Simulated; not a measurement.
# How long does PBE0 take for Si3H5?

Si3H5 has 8 atoms, and is taken here with a charge of −1 and with spin multiplicity 3, which need not be its ground state. A run at the PBE0-D4/def2-TZVPD level (174 basis functions) took 9.0 s, on 4 threads of an AMD EPYC 7B13 (Zen 3).

Neighbour distances: Si–Si 2.30 to 2.39 Å, Si–H 1.48 to 1.51 Å. Single points, run with an electronic-structure code. Settings: def2-TZVPD (174 functions); unrestricted; no search from other starts. Each run used 4 threads of an AMD EPYC 7B13 (Zen 3).

| Method | Energy (hartree) | Wall time | Notes |
| --- | --- | --- | --- |
| PBE-D4 | −870.96739 | 4.3 s | started from an earlier run |
| r²SCAN-D4 | −871.32732 | 12 s | started from an earlier run |
| PBE0-D4 | −871.04486 | 9.0 s |  |

No ratio to PBE-D4 is drawn for r²SCAN-D4 or PBE0-D4, because of different settings or a start from an earlier run. The highest filled level lies above zero in at least one run, where the extra charge is then held only by the finite basis.

The PBE0-D4 run was launched with `dft run in.yaml --threads 4 --pin off --events-out ev --progress --plain --max-ram 3916MiB`.

Times are wall-clock times, each measured once on a host shared with other jobs, which makes it rough. The times of the program are those of a development build of December 2026. Results belong to these settings; their convergence is not shown here.
